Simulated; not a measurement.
# What HF and r²SCAN cost for SnSiH2SF

SnSiH2SF (SMILES F[SiH2][Sn]=[S]) has 6 atoms, and is taken here as neutral and with spin multiplicity 2. A run at the r²SCAN-D4/def2-SVP level (86 basis functions) took 3.0 s, on 2 threads of an Arm Neoverse V1. Every run below took under ten seconds.

Neighbour distances: Sn–S 2.28 Å, Sn–Si 2.72 Å, Si–F 1.62 Å, Si–H 1.46 Å. Single points, computed with an electronic-structure code. Settings: unrestricted. Hardware for each run: 2 threads of an Arm Neoverse V1.
- r²SCAN-D4 (def2-SVP, 86 functions; no search from other starts; core potential): 3.0 s; energy −1002.77345 hartree
- HF (STO-3G, 52 functions): 4.8 s; energy −6741.28528 hartree

No cost ratio is given, since the runs differ in settings. ⟨S²⟩ of the unrestricted determinant reaches 0.93, against 0.75 for a pure spin state.

The r²SCAN-D4/def2-SVP run was launched with `dft run input.yaml --threads 2 --pin off --max-ram 4350MiB --events-out events.jsonl --progress --plain --runs-dir runs`.

Each time is the wall time of a single run on a host shared with other jobs, which makes it rough. The times of the program are those of a development build of December 2026. Unless noted, its times include a search for a lower state from other starts. The results hold for the settings shown, and need not be converged.
